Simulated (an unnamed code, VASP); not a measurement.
SiO2 at 3 levels of theory: results, times and hardware

The system is a periodic cell of composition SiO2. A run at the HSE06 level (72 atoms, 1×1×1 k mesh) finished in 19 s in the unnamed code, on 8 threads of an AMD EPYC 9R45 (Zen 5).

Cell: 72 atoms, space group P3_221, edges of 10.042, 10.042 and 11.019 Å, angles of 90°, 90° and 120°, 13.36 Å³ per atom. Single points with forces and stress, run with the unnamed code. Settings: no spin polarisation.

Method  Basis                         k mesh         Gap (eV)  Pressure (GPa)  Largest force (eV/Å)  Wall time  Hardware
PBE     PAW (an earlier set), 420 eV  1×1×1 shifted  6.51      0.0             0.009                 1.8 s      8 threads, AMD EPYC 9R45 (Zen 5)
r²SCAN  PAW (an earlier set), 500 eV  1×1×1          6.34      −5.2            0.257                 1.8 s      8 threads, AMD EPYC 9R45 (Zen 5)
HSE06   PAW (an earlier set), 420 eV  1×1×1          7.53      −5.1            0.320                 19 s       8 threads, AMD EPYC 9R45 (Zen 5)
HSE06   PAW (an earlier set), 420 eV  1×1×1          7.53      −5.1            0.320                 26 s       1 × NVIDIA H100 + 4 threads, AMD EPYC 7R13 (Zen 3)

No ratio to PBE is drawn for r²SCAN, HSE06 (CPU) or HSE06 (GPU), since the runs differ in hardware or settings.

The cell is the same as above. Single points with forces and stress, run with VASP 6.6.1. Settings: no spin polarisation.

Method  Basis                k mesh         Gap (eV)  Pressure (GPa)  Largest force (eV/Å)  Hardware                                                                   Notes
PBE     PAW (O, Si), 700 eV  1×1×1 shifted  6.51      −0.2            0.029                 1 MPI rank, AMD EPYC (Zen 5)                                               symmetry off
r²SCAN  PAW (O, Si), 660 eV  1×1×1          6.34      −5.4            0.272                 1 MPI rank, AMD EPYC (Zen 5)                                               also fields on a grid
HSE06   PAW (O, Si), 520 eV  1×1×1          7.53      −5.3            0.347                 1 × NVIDIA H100 + 1 MPI rank, Intel Xeon Platinum 8481C (Sapphire Rapids)  PRECFOCK = Fast; also fields on a grid

The HSE06 (unnamed code, CPU) run was launched with:
    dft run input.yaml --threads 8 --pin off --max-ram 19783MiB --backend cpu --events-out ev --progress --plain --runs-dir out

Each time is the wall time of a single run on a host shared with other jobs, which makes it rough. Other jobs may have used the GPU too. The unnamed code was a development build of December 2026, and later builds may differ in speed. Gaps are read on the k mesh, which can miss the band edges. The 1×1×1 mesh is coarse, and a denser one would cost more. Results belong to these settings; their convergence is not shown here.
